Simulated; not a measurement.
# Timings for CaO: r²SCAN and HSE06

The system is a periodic cell of composition CaO. A run at the HSE06 level (128 atoms, 1×1×1 k mesh) needed 60 s, on one NVIDIA GB200 GPU and 8 threads of an Arm Neoverse V2. Every run below took under five minutes.

Cell: 128 atoms, space group Fm-3m, edges of 13.485 Å, angles of 60°, 13.55 Å³ per atom. Single points with forces, populations and analysis of states, run with an electronic-structure code. Settings: a 1×1×1 k mesh; no spin polarisation. Each run used one NVIDIA GB200 GPU and 8 threads of an Arm Neoverse V2.
- r²SCAN (plane waves to 500 eV with PAW): 6.1 s; gap 4.19 eV
- HSE06 (plane waves to 420 eV with PAW): 60 s; gap 5.31 eV

No cost ratio is given, since the runs differ in settings.

The HSE06 run was launched with `dft run in.yaml --threads 8 --pin off --max-ram 118750MiB --runs-dir r --events-out ev --progress --plain --backend cuda --devices 0, --max-vram 170GiB`.

Times are wall-clock times, each measured once on a shared host, where other jobs can slow it. Other jobs may have used the GPU too. The times of the program are those of a development build of December 2026. Gaps are read on the k mesh, which can miss the band edges. Results belong to these settings; their convergence is not shown here.
